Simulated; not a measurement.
# Timings for C4H5FGeS: r²SCAN, CCSD(T) and more

C4H5FGeS (SMILES Fc1cs[c]([GeH3])c1) has 12 atoms, and is taken here as neutral and with spin multiplicity 1. A run at the CCSD(T)/def2-SVP level (145 basis functions) finished in 73 s, on 2 threads of an Arm Neoverse V1.

Neighbour distances include: Ge–C 1.95 Å, C–S 1.73 to 1.74 Å, C–F 1.34 Å, C–C 1.37 to 1.42 Å. Single points, run with an electronic-structure code. Each run used 2 threads of an Arm Neoverse V1.
- MP2 (def2-TZVPP, 315 functions; 19 frozen orbitals): 22 s; energy −2728.10749 hartree, correlation energy −1.31244 hartree
- CCSD(T) (def2-SVP, 145 functions; 19 frozen orbitals): 73 s; energy −2727.23993 hartree, correlation energy −1.14581 hartree

No cost ratio is given, since the runs differ in settings.

Another geometry was used too. Neighbour distances include: Ge–C 1.93 Å, C–S 1.71 to 1.73 Å, C–F 1.34 Å, C–C 1.36 to 1.41 Å. Single point, computed with an electronic-structure code. Settings: def2-SVP (145 functions); no search from other starts. r²SCAN-D4 took 4.2 s on 2 threads of an Arm Neoverse V1. Result: energy −2729.70365 hartree, HOMO–LUMO gap 4.59 eV.

The CCSD(T)/def2-SVP run was launched with `dft run input.yaml --threads 2 --pin off --max-ram 5220MiB --events-out events.jsonl --progress --plain --runs-dir runs`.

Each time is the wall time of a single run on a host shared with other jobs, which makes it rough. The times of the program are those of a development build of December 2026. Unless noted, its times include a search for a lower state from other starts. The results hold for the settings shown, and need not be converged.
